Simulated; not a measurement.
# C3H7F: results and run times by method

C3H7F (SMILES CC(C)F) has 11 atoms, and is taken here as neutral and with spin multiplicity 3, which need not be its ground state. A run at the PBE0/def2-TZVPD level (214 basis functions) took 28 s, on 1 thread of an Intel Xeon Platinum 8581C (Emerald Rapids). Every run below took under a minute.

Neighbour distances: C–F 1.40 Å, C–C 1.52 Å, C–H 1.10 to 1.11 Å. Single point, run with an electronic-structure code. Settings: def2-TZVPD (214 functions); unrestricted. PBE0 took 28 s on 1 thread of an Intel Xeon Platinum 8581C (Emerald Rapids). Result: energy −217.91865 hartree.

Another geometry was used too. Neighbour distances: C–F 1.39 Å, C–C 1.52 Å, C–H 1.09 to 1.10 Å. Single point, computed with an electronic-structure code. Settings: def2-SVP (91 functions); unrestricted; no search from other starts. r²SCAN-D4 took 1.8 s on 2 threads of an Intel Xeon Platinum 8488C (Sapphire Rapids). Result: energy −217.76106 hartree.

The PBE0/def2-TZVPD run was launched with `dft run input.yaml --threads 1 --pin off --max-ram 2610MiB --events-out events.jsonl --progress --plain --runs-dir runs`.

Times are wall-clock times, each measured once on a shared host, where other jobs can slow it. The times of the program are those of a development build of December 2026. Unless noted, its times include a search for a lower state from other starts. The results hold for the settings shown, and need not be converged.
